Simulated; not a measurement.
# C3Si6 at 3 levels of theory: results, times and hardware

C3Si6 has 9 atoms, and is taken here as neutral and with spin multiplicity 3, which need not be its ground state. A run at the PBE0-D4/def2-TZVP level (315 basis functions) took 62 s, on 4 threads of an Arm Neoverse V1. Every run below took under five minutes.

Neighbour distances: Si–Si 2.49 to 2.54 Å, Si–C 1.83 to 2.31 Å, C–C 1.49 to 1.60 Å. Single points, run with an electronic-structure code. Settings: def2-TZVP (315 functions); unrestricted; no search from other starts. Each run used 4 threads of an Arm Neoverse V1.
- PBE-D4 (started from an earlier run): 20 s; energy −1850.15850 hartree
- r²SCAN-D4 (started from an earlier run): 1.8 min; energy −1850.90003 hartree
- PBE0-D4: 62 s; energy −1850.28272 hartree

No ratio to PBE-D4 is drawn for r²SCAN-D4 or PBE0-D4, because of different settings or a start from an earlier run.

The PBE0-D4 run was launched with `dft run in.yaml --threads 4 --pin off --events-out ev --progress --plain --max-ram 4787MiB`.

Each time is the wall time of a single run on a shared host, where other jobs can slow it. The program was a development build of December 2026, and later builds may differ in speed. Results belong to these settings; their convergence is not shown here.
